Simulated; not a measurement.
# The cost of calculations on Ti6Sn5

The system is a periodic cell of composition Ti6Sn5. A run at the r²SCAN level (22 atoms, 4×4×6 k mesh) took 70 s, on 1 thread of an AMD EPYC 9R45 (Zen 5). Every run below took under five minutes.

Starting cell: 22 atoms, space group P6_3/mmc, edges of 9.280, 9.280 and 5.691 Å, angles of 90°, 90° and 120°, 19.30 Å³ per atom. Relaxation of cell and atoms, computed with an electronic-structure code. Settings: plane waves to 420 eV with PAW; a 6×6×8 k mesh; no spin polarisation. PBE took 2.2 min on 4 threads of an Intel Xeon 6975P-C (Granite Rapids). Result: relaxed volume 19.52 Å³/atom, no gap.

Another cell: 22 atoms, space group P6_3/mmc, edges of 9.220, 9.220 and 5.690 Å, angles of 90°, 90° and 120°, 19.04 Å³ per atom. Single point with forces, stress, populations and field gradients, computed with an electronic-structure code. Settings: plane waves to 500 eV with PAW; a 4×4×6 k mesh; no spin polarisation. r²SCAN took 70 s on 1 thread of an AMD EPYC 9R45 (Zen 5). Result: no gap, pressure 1.1 GPa, largest force 0.012 eV/Å.

The r²SCAN run was launched with `dft run input.yaml --threads 1 --pin off --max-ram 3072MiB --backend cpu --events-out ev --progress --plain --runs-dir out`.

Each time is the wall time of a single run on a host shared with other jobs, which makes it rough. The program was a development build of December 2026, and later builds may differ in speed. Results belong to these settings; their convergence is not shown here.
